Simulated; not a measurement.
# Timings for Ga4PN3: PBE, HSE06 and more

The system is a crystal of composition Ga4PN3. A run at the HSE06 level (8 atoms, 4×4×4 k mesh) needed 69 s, on one NVIDIA H100 GPU and 2 threads of an AMD EPYC 7R13 (Zen 3). Every run below took under five minutes.

Cell: 8 atoms, space group Cm, edges of 6.430, 6.430 and 5.804 Å, angles of 116.5°, 116.5° and 30.2°, 13.38 Å³ per atom. Single points with forces, stress and bands on a path, run with an electronic-structure code. Settings: no spin polarisation.
- PBE (plane waves to 420 eV with PAW; 8×8×6 mesh): 30 s on 2 threads of an AMD EPYC 7R13 (Zen 3); no gap, pressure 4.7 GPa, largest force 0.090 eV/Å
- r²SCAN (plane waves to 500 eV with PAW; 8×8×6 mesh): 47 s on 2 threads of an AMD EPYC 7R13 (Zen 3); no gap, pressure 0.0 GPa, largest force 0.014 eV/Å
- HSE06 (plane waves to 420 eV with PAW; 4×4×4 mesh): 69 s on one NVIDIA H100 GPU and 2 threads of an AMD EPYC 7R13 (Zen 3); gap 0.47 eV, pressure 0.2 GPa, largest force 0.074 eV/Å

No ratio to PBE is drawn for r²SCAN or HSE06, since the runs differ in hardware or settings.

Starting cell: 8 atoms, space group Cm, edges of 3.354, 5.809 and 5.809 Å, angles of 99.6°, 90° and 106.8°, 13.34 Å³ per atom. Relaxations of cell and atoms, computed with an electronic-structure code. Settings: a 6×6×4 k mesh; no spin polarisation. Hardware for each run: 4 threads of an AMD EPYC 9R45 (Zen 5).
- PBE (plane waves to 420 eV with PAW): 12 s; relaxed volume 13.76 Å³/atom, no gap
- r²SCAN (plane waves to 500 eV with PAW): 23 s; relaxed volume 13.32 Å³/atom, no gap

No cost ratio is given, since the runs differ in settings.

The r²SCAN (relaxation) run was launched with `dft run input.yaml --threads 4 --pin off --max-ram 10240MiB --backend cpu --events-out ev --progress --plain --runs-dir out`.

Each time is the wall time of a single run on a shared host, where other jobs can slow it. Other jobs may have used the GPU too. The times of the program are those of a development build of December 2026. Gaps are read on the k mesh, which can miss the band edges. Results belong to these settings; their convergence is not shown here.
